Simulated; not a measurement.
The cost of calculations on C12H30NO3SiTa

C12H30NO3SiTa has 48 atoms, and is taken here as neutral and with spin multiplicity 1. A run at the B2PLYP/def2-SVP level (424 basis functions) took 11 s, on 8 threads of an Intel Xeon 6975P-C (Granite Rapids). Every run below took under a minute.

Neighbour distances include: Ta–Si 3.45 Å, Ta–O 1.92 to 1.93 Å, Ta–N 1.80 Å, Si–O 1.70 Å. Single points, run with an electronic-structure code. Settings: core potential.

Method   Basis                      Energy (hartree)  Wall time  Hardware                                        Notes
PBE0-D4  def2-TZVP (753 functions)  −1101.90821       52 s       8 threads, AMD EPYC 7R43 (Zen 3)
B2PLYP   def2-SVP (424 functions)   −1100.83901       11 s       8 threads, Intel Xeon 6975P-C (Granite Rapids)  21 frozen orbitals; no search from other starts

No cost ratio is given, since the runs differ in hardware and settings.

The B2PLYP/def2-SVP run was launched with:
    dft run input.yaml --threads 8 --pin off --max-ram 27840MiB --events-out events.jsonl --progress --plain --runs-dir runs

Times are wall-clock times, each measured once on a host shared with other jobs, which makes it rough. The times of the program are those of a development build of December 2026. Unless noted, its times include a search for a lower state from other starts. The results hold for the settings shown, and need not be converged.
